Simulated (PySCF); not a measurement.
# The cost of calculations on C2H7AlO3

C2H7AlO3 has 13 atoms, and is taken here as neutral and with spin multiplicity 1. A run at the CCSD(T)/def2-SVP level (123 basis functions) finished in 76 s in PySCF, on 2 threads of an AMD EPYC 7R13 (Zen 3). Every run below took under five minutes.

Neighbour distances include: Al–O 1.68 to 1.69 Å, C–O 1.40 Å, C–C 1.51 Å, O–H 0.96 Å. Single points, run with PySCF 2.14.0. Settings: density fitting. Each one ran with 2 threads of an AMD EPYC 7R13 (Zen 3).

| Method | Basis | Energy (hartree) | Correlation energy (hartree) | HOMO–LUMO gap (eV) | Dipole (D) | Wall time | Notes |
| --- | --- | --- | --- | --- | --- | --- | --- |
| PBE-D4 | def2-TZVPP (295 functions) | −548.35670 | – | 5.31 | 0.31 | 24 s |  |
| SVWN5 | def2-TZVPP (295 functions) | −545.43782 | – | 5.23 | 0.33 | 19 s |  |
| r²SCAN-D4 | def2-TZVPP (295 functions) | −548.65855 | – | 6.13 | 0.33 | 43 s |  |
| B3LYP-D4 | def2-TZVPP (295 functions) | −548.88564 | – | 7.16 | 0.34 | 17 s |  |
| PBE0-D4 | def2-TZVPP (295 functions) | −548.39165 | – | 7.72 | 0.34 | 16 s |  |
| ωB97M-V | def2-TZVPP (295 functions) | −548.71646 | – | 11.68 | 0.34 | 1.7 min |  |
| PBE-QIDH | def2-TZVPP (295 functions) | −548.26228 | – | – | – | 17 s | 10 frozen orbitals |
| MP2 | def2-TZVPP (295 functions) | −547.78145 | −1.14274 | – | – | 4.5 s | 10 frozen orbitals |
| CCSD(T) | def2-SVP (123 functions) | −547.14182 | −0.96803 | – | – | 76 s | 10 frozen orbitals |

On like hardware and at like settings, ωB97M-V/def2-TZVPP took about 4.1 times as long as PBE-D4/def2-TZVPP, PBE-QIDH/def2-TZVPP about 0.68 times and MP2/def2-TZVPP about 0.19 times. A ratio under one can come from fewer iterations or a quieter host. No ratio to PBE-D4/def2-TZVPP is drawn for CCSD(T)/def2-SVP, since the runs differ in settings.

The CCSD(T)/def2-SVP run was launched with `python input.py`.

Each time is the wall time of a single run on a host shared with other jobs, which makes it rough. The results hold for the settings shown, and need not be converged.
